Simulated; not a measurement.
# C4H5FGeN2 at 3 levels of theory: results, times and hardware

C4H5FGeN2 (SMILES Fc1nccn[c]1[GeH3]) has 13 atoms, and is taken here as neutral and with spin multiplicity 1. A run at the CCSD(T)/def2-SVP level (155 basis functions) needed 2.8 min, on 2 threads of an Intel Xeon at 2.5 GHz (Skylake/Cascade Lake). Every run below took under five minutes.

Neighbour distances include: Ge–C 1.96 Å, C–F 1.33 Å, C–N 1.31 to 1.34 Å, C–C 1.40 to 1.41 Å. Single points, computed with an electronic-structure code. Hardware for each run: 2 threads of an Intel Xeon at 2.5 GHz (Skylake/Cascade Lake).
- MP2 (def2-TZVPP, 335 functions; 16 frozen orbitals): 51 s; energy −2439.71718 hartree, correlation energy −1.51842 hartree
- CCSD(T) (def2-SVP, 155 functions; 16 frozen orbitals): 2.8 min; energy −2438.83816 hartree, correlation energy −1.32353 hartree

No cost ratio is given, since the runs differ in settings.

Another geometry was used too. Neighbour distances include: Ge–C 1.95 Å, C–F 1.34 Å, C–N 1.31 to 1.33 Å, C–C 1.39 Å. Single point, computed with an electronic-structure code. Settings: def2-SVP (155 functions); no search from other starts. r²SCAN-D4 took 6.9 s on 2 threads of an Intel Xeon at 2.5 GHz (Skylake/Cascade Lake). Result: energy −2441.03098 hartree, HOMO–LUMO gap 3.67 eV.

The CCSD(T)/def2-SVP run was launched with `dft run input.yaml --threads 2 --pin off --max-ram 5220MiB --events-out events.jsonl --progress --plain --runs-dir runs`.

Times are wall-clock times, each measured once on a host shared with other jobs, which makes it rough. The times of the program are those of a development build of December 2026. Unless noted, its times include a search for a lower state from other starts. The results hold for the settings shown, and need not be converged.
